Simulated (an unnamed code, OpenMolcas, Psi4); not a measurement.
# CuNH4 at 15 levels of theory: results, times and hardware

CuNH4 has 6 atoms, and is taken here as neutral and with spin multiplicity 1. A run at the CCSD(T)/def2-TZVPD level (121 basis functions) finished in 4.1 s in the unnamed code, on 4 threads of an Intel Xeon Platinum 8259CL (Cascade Lake), building on an earlier run.

Neighbour distances: Cu–N 1.97 Å, Cu–H 1.48 Å, N–H 1.02 Å. Single points, computed with the unnamed code. Settings: no search from other starts; started from an earlier run. Each one ran with 4 threads of an Intel Xeon Platinum 8259CL (Cascade Lake).

| Method | Basis | Energy (hartree) | Correlation energy (hartree) | HOMO–LUMO gap (eV) | Wall time | Notes |
| --- | --- | --- | --- | --- | --- | --- |
| LDA | def2-TZVP (100 functions) | −1694.47997 | – | 3.63 | 0.40 s |  |
| PBE-D4 | def2-TZVP (100 functions) | −1697.40810 | – | 3.47 | 0.55 s |  |
| B97M-V | def2-TZVP (100 functions) | −1697.37104 | – | 3.66 | 1.9 s |  |
| r²SCAN-D4 | def2-TZVP (100 functions) | −1697.67331 | – | 4.14 | 1.1 s |  |
| CAM-B3LYP-D4 | def2-TZVP (100 functions) | −1697.79865 | – | 7.47 | 0.80 s |  |
| r²SCANh-D4 | def2-TZVP (100 functions) | −1697.64643 | – | 4.85 | 1.2 s |  |
| ωB97X-V | def2-TZVP (100 functions) | −1697.53320 | – | 9.46 | 2.1 s |  |
| MP2 | def2-TZVP (100 functions) | −1696.41667 | −0.69457 | – | 0.60 s | 10 frozen orbitals |
| RPA@PBE | def2-TZVP (100 functions) | −1696.61343 | −0.94482 | – | 1.1 s | 10 frozen orbitals |
| CCSD(T) | def2-TZVPD (121 functions) | −1696.39854 | −0.67577 | – | 4.1 s | 10 frozen orbitals |

No ratio to PBE-D4/def2-TZVP is drawn for the higher levels, because of different settings or a start from an earlier run.

Another geometry was used too. Neighbour distances: Cu–N 1.97 Å, Cu–H 1.45 Å, N–H 1.02 Å. Single points, computed with OpenMolcas 26.06. Each run used 1 thread of an Arm Neoverse V2.

| Method | Basis | Energy (hartree) | Correlation energy (hartree) | HOMO–LUMO gap (eV) | Dipole (D) | Notes |
| --- | --- | --- | --- | --- | --- | --- |
| PBE | pcseg-1 (65 functions) | −1697.18754 | – | 3.50 | 6.13 | also forces |
| HF | def2-SVP (65 functions) | −1695.42407 | – | 10.29 | 7.26 | also forces |
| PBE0 | def2-SVP (65 functions) | −1697.08612 | – | 5.38 | 6.60 | also forces |
| CISD | ANO-S-VDZP (68 functions) | −1696.43634 | −0.69117 | – | – | 6 frozen orbitals |
| CCSD(T) | def2-SVP (65 functions) | −1696.02734 | −0.60327 | – | – | 6 frozen orbitals |

The geometry is the same as just above. Single points, run with Psi4 1.11.

| Method | Basis | Energy (hartree) | Correlation energy (hartree) | HOMO–LUMO gap (eV) | Dipole (D) | Hardware | Notes |
| --- | --- | --- | --- | --- | --- | --- | --- |
| PBE | pcseg-1 (65 functions) | −1697.18754 | – | 3.50 | 6.13 | 1 thread, AMD EPYC 9R45 (Zen 5) |  |
| B3LYP | 6-31G* (62 functions) | −1697.40320 | – | 4.31 | 6.29 | 1 thread, Intel Xeon 6975P-C (Granite Rapids) | Cartesian functions; also forces |
| CCSD(T) | def2-SVP (65 functions) | −1696.02734 | −0.60327 | – | – | 1 thread, Intel Xeon 6975P-C (Granite Rapids) | 6 frozen orbitals |

No ratio to PBE/pcseg-1 is drawn for B3LYP/6-31G* or CCSD(T)/def2-SVP, since the runs differ in hardware and settings.

The CCSD(T)/def2-TZVPD run was launched with `dft run in.yaml --threads 4 --pin off --events-out ev --progress --plain --max-ram 3916MiB`.

Times are wall-clock times, each measured once on a host shared with other jobs, which makes it rough. The unnamed code was a development build of December 2026, and later builds may differ in speed. The results hold for the settings shown, and need not be converged.
